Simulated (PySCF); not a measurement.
# Timings for C5H5FNO: BHandHLYP and PBE0

C5H5FNO (SMILES COc1cc[n-]c1F) has 13 atoms, and is taken here with a charge of −1 and with spin multiplicity 1. An NMR calculation at the PBE0/pcSseg-1 level (161 basis functions) needed 25 s in PySCF, on 1 thread of an Arm Neoverse V1. Every run below took under a minute.

Neighbour distances include: C–F 1.39 Å, C–O 1.39 to 1.41 Å, C–N 1.34 to 1.35 Å, C–C 1.38 to 1.41 Å. NMR calculations with field gradients, computed with PySCF 2.14.0 (with in-house routines). Settings: pcSseg-1 (161 functions); density fitting. Each run used 1 thread of an Arm Neoverse V1.
- BHandHLYP (continuum solvent, dimethylsulfoxide): 19 s; mean C shielding 77.1 ppm, mean H shielding 27.14 ppm, HOMO–LUMO gap 8.69 eV
- PBE0 (also fields on a grid): 25 s; mean C shielding 79.9 ppm, mean H shielding 27.26 ppm, HOMO–LUMO gap 5.68 eV

No cost ratio is given, since the runs differ in settings.

Times are wall-clock times, each measured once on a host shared with other jobs, which makes it rough. Results belong to these settings; their convergence is not shown here.
